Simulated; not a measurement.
# How long does PBE0 take for C2H9ClP2Si2?

C2H9ClP2Si2 (SMILES C[SiH]1P[Si](C)(Cl)P1) has 16 atoms, and is taken here as neutral and with spin multiplicity 3, which need not be its ground state. A run at the PBE0/def2-SVPD level (235 basis functions) finished in 60 s, on 4 threads of an Arm Neoverse V1.

Neighbour distances include: Si–Cl 2.10 Å, Si–P 2.29 to 2.31 Å, Si–C 1.88 to 1.89 Å, P–H 1.44 to 1.45 Å. Single point, computed with an electronic-structure code. Settings: def2-SVPD (235 functions); unrestricted. PBE0 took 60 s on 4 threads of an Arm Neoverse V1. Result: energy −1802.15203 hartree.

Another geometry was used too. Neighbour distances include: Si–Cl 2.03 Å, Si–P 2.28 Å, Si–C 1.90 Å, P–H 1.38 Å. Single point, run with an electronic-structure code. Settings: def2-SVP (163 functions); unrestricted; no search from other starts. r²SCAN-D4 took 9.0 s on 4 threads of an Arm Neoverse V1. Result: energy −1802.70405 hartree.

The PBE0/def2-SVPD run was launched with `dft run input.yaml --threads 4 --pin off --max-ram 7830MiB --events-out events.jsonl --progress --plain --runs-dir runs`.

Each time is the wall time of a single run on a shared host, where other jobs can slow it. The program was a development build of December 2026, and later builds may differ in speed. Unless noted, its times include a search for a lower state from other starts. Results belong to these settings; their convergence is not shown here.
